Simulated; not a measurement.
# C6H9NSi: results and run times by method

C6H9NSi (SMILES C=C[SiH]1C=CC(N)=C1) has 17 atoms, and is taken here as neutral and with spin multiplicity 1. A run at the r²SCAN-D4/def2-SVP level (161 basis functions) needed 4.8 s, on 2 threads of an Arm Neoverse V2. Every run below took under ten seconds.

Neighbour distances include: Si–C 1.87 to 1.89 Å, C–N 1.38 Å, C–C 1.32 to 1.46 Å, Si–H 1.47 Å. Single points, run with an electronic-structure code. Each one ran with 2 threads of an Arm Neoverse V2.
- r²SCAN-D4 (def2-SVP, 161 functions; no search from other starts): 4.8 s; energy −577.74756 hartree, HOMO–LUMO gap 3.06 eV
- HF (STO-3G, 53 functions): 0.34 s; energy −568.92603 hartree

No ratio is drawn from the two times, since the runs differ in settings.

The r²SCAN-D4/def2-SVP run was launched with `dft run input.yaml --threads 2 --pin off --max-ram 5220MiB --events-out events.jsonl --progress --plain --runs-dir runs`.

Times are wall-clock times, each measured once on a host shared with other jobs, which makes it rough. The times of the program are those of a development build of December 2026. Unless noted, its times include a search for a lower state from other starts. The results hold for the settings shown, and need not be converged.
